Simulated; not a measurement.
# The cost of calculations on CHB2FO

CHB2FO (SMILES O=BC=BF) has 6 atoms, and is taken here as neutral and with spin multiplicity 3, which need not be its ground state. A run at the PBE0/def2-TZVPD level (200 basis functions) needed 7.8 s, on 2 threads of an Intel Xeon Platinum 8259CL (Cascade Lake).

Neighbour distances: B–F 1.28 Å, B–O 1.22 Å, B–C 1.39 to 1.50 Å, C–H 1.10 Å. Single point, run with an electronic-structure code. Settings: def2-TZVPD (200 functions); unrestricted. PBE0 took 7.8 s on 2 threads of an Intel Xeon Platinum 8259CL (Cascade Lake). Result: energy −263.21335 hartree.

Another geometry was used too. Neighbour distances: B–F 1.28 Å, B–O 1.19 Å, B–C 1.39 to 1.51 Å, C–H 1.08 Å. Single point, computed with an electronic-structure code. Settings: def2-SVP (75 functions); unrestricted; no search from other starts. r²SCAN-D4 took 1.8 s on 2 threads of an Intel Xeon Platinum 8259CL (Cascade Lake). Result: energy −263.06496 hartree.

The PBE0/def2-TZVPD run was launched with `dft run input.yaml --threads 2 --pin off --max-ram 4350MiB --events-out events.jsonl --progress --plain --runs-dir runs`.

Each time is the wall time of a single run on a host shared with other jobs, which makes it rough. The times of the program are those of a development build of December 2026. Unless noted, its times include a search for a lower state from other starts. The results hold for the settings shown, and need not be converged.
